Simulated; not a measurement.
# CuSi11N16H: results and run times by method

The system is a supercell of composition CuSi11N16H with a charge of −2 per cell. A run at the HSE06 level (29 atoms, 1×1×1 shifted k mesh) finished in 10 s, on 8 threads of an Intel Xeon Platinum 8488C (Sapphire Rapids), building on an earlier run. Every run below took under a minute.

Cell: 29 atoms, edges of 7.663, 7.663 and 5.852 Å, angles of 90°, 90° and 120°, 10.26 Å³ per atom. Single points with forces, computed with an electronic-structure code. Settings: a 1×1×1 shifted k mesh; no spin polarisation. Hardware for each run: 8 threads of an Intel Xeon Platinum 8488C (Sapphire Rapids).

| Method | Basis | Gap (eV) | Largest force (eV/Å) | Wall time | Notes |
| --- | --- | --- | --- | --- | --- |
| PBE | PAW (an earlier set), 550 eV | 3.08 | 0.007 | 2.2 s |  |
| r²SCAN | PAW (an earlier set), 500 eV | 3.33 | 0.371 | 3.5 s |  |
| HSE06 | PAW (an earlier set), 420 eV | 4.62 | 0.451 | 10 s | started from an earlier run; also populations and analysis of states |

No ratio to PBE is drawn for r²SCAN or HSE06, since the runs differ in settings.

The HSE06 run was launched with `dft run input.yaml --threads 8 --pin off --max-ram 19783MiB --backend cpu --events-out ev --progress --plain --runs-dir out`.

Each time is the wall time of a single run on a host shared with other jobs, which makes it rough. The times of the program are those of a development build of December 2026. Gaps lie between the cell's highest filled and lowest empty level on the k mesh. The 1×1×1 mesh is coarse, and a denser one would cost more. Results belong to these settings; their convergence is not shown here.
